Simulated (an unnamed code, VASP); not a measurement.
# TiIn: results and run times by method

The system is a crystal of composition TiIn. A relaxation of cell and atoms at the r²SCAN level (2 atoms, 12×12×12 k mesh) took 23 s in the unnamed code, on 1 thread of an AMD EPYC 9R45 (Zen 5).

Starting cell: 2 atoms, space group F-43m, edges of 4.433 Å, angles of 60°, 30.79 Å³ per atom. Relaxation of cell and atoms, run with the unnamed code. Settings: plane waves to 500 eV with PAW; a 12×12×12 k mesh; no spin polarisation. r²SCAN took 23 s on 1 thread of an AMD EPYC 9R45 (Zen 5). Result: relaxed volume 31.07 Å³/atom, no gap.

Another cell: 2 atoms, space group F-43m, edges of 4.474 Å, angles of 60°, 31.67 Å³ per atom. Single point with populations, computed with VASP 6.6.1. Settings: plane waves to 500 eV with PAW (In_d, Ti_sv); a 16×16×16 k mesh; spin-polarised; PBE+U (U = 2 eV on Ti). Result: no gap, pressure 3.3 GPa, net moment 1.96 μB.

The r²SCAN run was launched with `dft run input.yaml --threads 1 --pin off --max-ram 2560MiB --backend cpu --events-out ev --progress --plain --runs-dir out`.

Times are wall-clock times, each measured once on a shared host, where other jobs can slow it. The unnamed code was a development build of December 2026, and later builds may differ in speed. Results belong to these settings; their convergence is not shown here.
